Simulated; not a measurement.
# The cost of calculations on C4H10Zn

C4H10Zn has 15 atoms, and is taken here with a charge of −1 and with spin multiplicity 2. A run at the CCSD(T)/def2-SVP level (137 basis functions) took 95 s, on 8 threads of an Arm Neoverse V1. Every run below took under five minutes.

Neighbour distances: Zn–C 2.04 Å, C–C 1.52 Å, C–H 1.11 to 1.12 Å. Single points, run with an electronic-structure code. Settings: def2-SVP (137 functions); unrestricted. Each one ran with 8 threads of an Arm Neoverse V1.

| Method | Energy (hartree) | Correlation energy (hartree) | Wall time | Notes |
| --- | --- | --- | --- | --- |
| BLYP | −1937.37103 | – | 1.7 s |  |
| PBE | −1936.90532 | – | 1.6 s |  |
| r²SCAN | −1937.29529 | – | 4.2 s |  |
| HF | −1934.65942 | – | 1.1 s |  |
| B3LYP | −1937.47008 | – | 2.4 s |  |
| PBE0-D4 | −1936.97775 | – | 2.4 s |  |
| ωB97M-V | −1937.20365 | – | 9.3 s |  |
| B2PLYP | −1936.89147 | – | 3.3 s | 9 frozen orbitals |
| MP2 | −1935.62899 | −0.96958 | 1.3 s | 9 frozen orbitals |
| RPA@PBE | −1936.10999 | −1.50053 | 2.9 s | 9 frozen orbitals |
| CCSD(T) | −1935.69527 | −1.03585 | 95 s | 9 frozen orbitals |

No ratio to PBE is drawn for the higher levels, because of different settings or searches for a lower state. MP2 gives 94 % of the correlation energy of CCSD(T).

The CCSD(T) run was launched with `dft run job.yaml --threads 8 --pin off --max-ram 17400MiB --events-out events.jsonl --progress --plain --runs-dir runs`.

Times are wall-clock times, each measured once on a host shared with other jobs, which makes it rough. The times of the program are those of a development build of December 2026. Unless noted, its times include a search for a lower state from other starts. The results hold for the settings shown, and need not be converged.
